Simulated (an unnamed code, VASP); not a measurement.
# What LDA cost for NaFeF3

The system is a crystal of composition NaFeF3.

Cell: 10 atoms, space group Cmcm, edges of 5.340, 5.340 and 7.459 Å, angles of 90°, 90° and 145.8°, 11.95 Å³ per atom. Single points with forces, stress and populations, run with VASP 6.6.1. Settings: a 6×6×3 k mesh; spin-polarised. Each run used 1 MPI rank on an Intel Xeon.
- LDA+U (plane waves to 600 eV with PAW (F, Fe, Na_pv); U = 1 eV on Fe): 30 min; gap 0.35 eV, pressure −10.4 GPa, largest force 0.950 eV/Å, net moment 4.00 μB
- r²SCAN (plane waves to 660 eV with PAW (F, Fe, Na_pv); also fields on a grid): 43 min; gap 1.07 eV, pressure −1.9 GPa, largest force 0.183 eV/Å, net moment 0.00 μB

No cost ratio is given, since the runs differ in settings. The time of r²SCAN includes a first step with PBE, which took 14 min.

Another cell: 10 atoms, space group Cmcm, edges of 3.162, 5.381 and 7.516 Å, angles of 90°, 90° and 72.9°, 12.22 Å³ per atom. Single point with forces, stress, bands on a path, DOS, Bader charges, populations and fields on a grid, computed with the unnamed code. Settings: plane waves to 420 eV with PAW; a 6×6×2 k mesh; no spin polarisation. B3LYP result: gap 4.63 eV, pressure −9.4 GPa, largest force 0.908 eV/Å.

The forces show that the atoms are well away from equilibrium.

The B3LYP run was launched with `dft run input.yaml --threads 2 --pin off --max-ram 5120MiB --backend cpu --events-out ev --progress --plain --runs-dir out`.

Each time is the wall time of a single run on a shared host, where other jobs can slow it. The unnamed code was a development build of December 2026. Gaps are read on the k mesh, which can miss the band edges. The results hold for the settings shown, and need not be converged.
